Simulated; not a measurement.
# Timings for Si2NH4O: HF and r²SCAN

Si2NH4O (SMILES N=[Si]O[SiH3]) has 8 atoms, and is taken here as neutral and with spin multiplicity 2. A run at the r²SCAN-D4/def2-SVP level (84 basis functions) needed 2.4 s, on 2 threads of an Arm Neoverse V1. Every run below took under ten seconds.

Neighbour distances: Si–O 1.61 to 1.63 Å, Si–N 1.62 Å, Si–H 1.46 Å, N–H 1.02 Å. Single points, run with an electronic-structure code. Settings: unrestricted. Each run used 2 threads of an Arm Neoverse V1.
- r²SCAN-D4 (def2-SVP, 84 functions; no search from other starts): 2.4 s; energy −710.94987 hartree
- HF (STO-3G, 32 functions): 0.46 s; energy −701.02292 hartree

No ratio is drawn from the two times, since the runs differ in settings. ⟨S²⟩ of the unrestricted determinant reaches 1.25, against 0.75 for a pure spin state.

The r²SCAN-D4/def2-SVP run was launched with `dft run input.yaml --threads 2 --pin off --max-ram 4350MiB --events-out events.jsonl --progress --plain --runs-dir runs`.

Times are wall-clock times, each measured once on a host shared with other jobs, which makes it rough. The program was a development build of December 2026, and later builds may differ in speed. Unless noted, its times include a search for a lower state from other starts. Results belong to these settings; their convergence is not shown here.
